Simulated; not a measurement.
# Timings for C2H3LiOZn: HF and r²SCAN

C2H3LiOZn has 8 atoms, and is taken here as neutral and with spin multiplicity 1. A run at the r²SCAN-D4/def2-SVP level (97 basis functions) needed 1.3 s, on 1 thread of an AMD EPYC 9R45 (Zen 5). Every run below took under ten seconds.

Neighbour distances include: Zn–C 1.94 Å, Li–Zn 2.78 Å, C–O 1.34 Å, C–C 1.33 Å. Single points, computed with an electronic-structure code. Hardware for each run: 1 thread of an AMD EPYC 9R45 (Zen 5).

| Method | Basis | Energy (hartree) | Wall time | Notes |
| --- | --- | --- | --- | --- |
| r²SCAN-D4 | def2-SVP (97 functions) | −1939.67634 | 1.3 s | no search from other starts |
| HF | STO-3G (41 functions) | −1914.92063 | 0.36 s |  |

No ratio is drawn from the two times, since the runs differ in settings.

The r²SCAN-D4/def2-SVP run was launched with `dft run input.yaml --threads 1 --pin off --max-ram 2610MiB --events-out events.jsonl --progress --plain --runs-dir runs`.

Each time is the wall time of a single run on a host shared with other jobs, which makes it rough. The times of the program are those of a development build of December 2026. Unless noted, its times include a search for a lower state from other starts. Results belong to these settings; their convergence is not shown here.
